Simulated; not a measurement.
# BNHSF: results and run times by method

BNHSF (SMILES B=NSF) has 5 atoms, and is taken here as neutral and with spin multiplicity 1. A run at the r²SCAN-D4/def2-SVP level (65 basis functions) took 1.2 s, on 1 thread of an Arm Neoverse V2. Every run below took under ten seconds.

Neighbour distances: S–F 1.68 Å, N–S 1.61 Å, B–N 1.26 Å, B–H 1.14 Å. Single points, computed with an electronic-structure code. Hardware for each run: 1 thread of an Arm Neoverse V2.
- r²SCAN-D4 (def2-SVP, 65 functions; no search from other starts): 1.2 s; energy −577.80593 hartree
- HF (STO-3G, 25 functions): 0.10 s; energy −569.85516 hartree

No cost ratio is given, since the runs differ in settings.

The r²SCAN-D4/def2-SVP run was launched with `dft run input.yaml --threads 1 --pin off --max-ram 2610MiB --events-out events.jsonl --progress --plain --runs-dir runs`.

Each time is the wall time of a single run on a host shared with other jobs, which makes it rough. The program was a development build of December 2026, and later builds may differ in speed. Unless noted, its times include a search for a lower state from other starts. The results hold for the settings shown, and need not be converged.
